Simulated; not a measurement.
What HF and r²SCAN cost for C4H4Cl2

C4H4Cl2 (SMILES C#CC(Cl)CCl) has 10 atoms, and is taken here as neutral and with spin multiplicity 1. A run at the r²SCAN-D4/def2-SVP level (112 basis functions) finished in 1.6 s, on 2 threads of an Intel Xeon at 2.7 GHz.

Neighbour distances: C–Cl 1.78 to 1.81 Å, C–C 1.20 to 1.52 Å, C–H 1.05 to 1.09 Å. Single points, run with an electronic-structure code. Hardware for each run: 2 threads of an Intel Xeon at 2.7 GHz.

Method     Basis                     Energy (hartree)  Wall time  Notes
r²SCAN-D4  def2-SVP (112 functions)  −1074.59673       1.6 s      no search from other starts
HF         STO-3G (42 functions)     −1061.01480       0.27 s

No cost ratio is given, since the runs differ in settings.

The r²SCAN-D4/def2-SVP run was launched with:
    dft run input.yaml --threads 2 --pin off --max-ram 4350MiB --events-out events.jsonl --progress --plain --runs-dir runs

Times are wall-clock times, each measured once on a host shared with other jobs, which makes it rough. The program was a development build of December 2026, and later builds may differ in speed. Unless noted, its times include a search for a lower state from other starts. The results hold for the settings shown, and need not be converged.
